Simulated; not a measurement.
# C5H6BNO at 3 levels of theory: results, times and hardware

C5H6BNO (SMILES Bn1cccc1C=O) has 14 atoms, and is taken here as neutral and with spin multiplicity 1. A run at the CCSD(T)/def2-SVP level (142 basis functions) took 21 s, on 2 threads of an Intel Xeon 6975P-C (Granite Rapids). Every run below took under a minute.

Neighbour distances include: C–O 1.22 Å, C–N 1.40 to 1.41 Å, C–C 1.38 to 1.46 Å, B–N 1.44 Å. Single points, computed with an electronic-structure code. Hardware for each run: 2 threads of an Intel Xeon 6975P-C (Granite Rapids).
- MP2 (def2-TZVPP, 332 functions; 8 frozen orbitals): 11 s; energy −348.27145 hartree, correlation energy −1.31597 hartree
- CCSD(T) (def2-SVP, 142 functions; 8 frozen orbitals): 21 s; energy −347.73291 hartree, correlation energy −1.16594 hartree

No cost ratio is given, since the runs differ in settings.

Another geometry was used too. Neighbour distances include: C–O 1.21 Å, C–N 1.38 to 1.40 Å, C–C 1.36 to 1.44 Å, B–N 1.41 Å. Single point, run with an electronic-structure code. Settings: def2-SVP (142 functions); no search from other starts. r²SCAN-D4 took 1.7 s on 2 threads of an Intel Xeon 6975P-C (Granite Rapids). Result: energy −348.50993 hartree, HOMO–LUMO gap 3.12 eV.

The CCSD(T)/def2-SVP run was launched with `dft run input.yaml --threads 2 --pin off --max-ram 5220MiB --events-out events.jsonl --progress --plain --runs-dir runs`.

Each time is the wall time of a single run on a shared host, where other jobs can slow it. The times of the program are those of a development build of December 2026. Unless noted, its times include a search for a lower state from other starts. The results hold for the settings shown, and need not be converged.
